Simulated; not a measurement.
# Timings for C6H14S: PBE, CCSD(T) and more

C6H14S has 21 atoms, and is taken here with a charge of +1 and with spin multiplicity 2. A run at the CCSD(T)/def2-TZVPP level (424 basis functions) needed 6.8 min, on one NVIDIA H100 GPU and 2 threads of an AMD EPYC 7R13 (Zen 3). Every run below took under ten minutes.

Neighbour distances: C–S 1.84 Å, C–C 1.52 to 1.55 Å, S–H 1.34 Å, C–H 1.09 to 1.10 Å. Single points, computed with an electronic-structure code. Settings: unrestricted. Hardware for each run: one NVIDIA H100 GPU and 2 threads of an AMD EPYC 7R13 (Zen 3).

| Method | Basis | Energy (hartree) | Correlation energy (hartree) | Wall time | Notes |
| --- | --- | --- | --- | --- | --- |
| PBE-D4 | def2-TZVPP (424 functions) | −634.55184 | – | 14 s |  |
| r²SCAN-D4 | def2-TZVPP (424 functions) | −634.87631 | – | 11 s |  |
| B3LYP-D4 | def2-TZVPP (424 functions) | −635.10058 | – | 9.5 s |  |
| PBE0-D4 | def2-TZVPP (424 functions) | −634.62680 | – | 7.0 s |  |
| ωB97M-V | def2-TZVPP (424 functions) | −634.87819 | – | 16 s |  |
| B2PLYP | def2-TZVPP (424 functions) | −634.68203 | – | 11 s | 11 frozen orbitals |
| MP2 | def2-QZVPP (832 functions) | −634.01006 | −1.28501 | 20 s | 11 frozen orbitals |
| CCSD(T) | def2-TZVPP (424 functions) | −634.04799 | −1.34529 | 6.8 min | 11 frozen orbitals |

No ratio to PBE-D4/def2-TZVPP is drawn for the higher levels, because of different settings or searches for a lower state.

The CCSD(T)/def2-TZVPP run was launched with `dft run in.yaml --threads 2 --pin off --events-out ev --progress --plain --max-ram 32768MiB --backend cuda --devices 0, --max-vram 18GiB`.

Each time is the wall time of a single run on a host shared with other jobs, which makes it rough. Other jobs may have used the GPU too. The times of the program are those of a development build of December 2026. Unless noted, its times include a search for a lower state from other starts. Results belong to these settings; their convergence is not shown here.
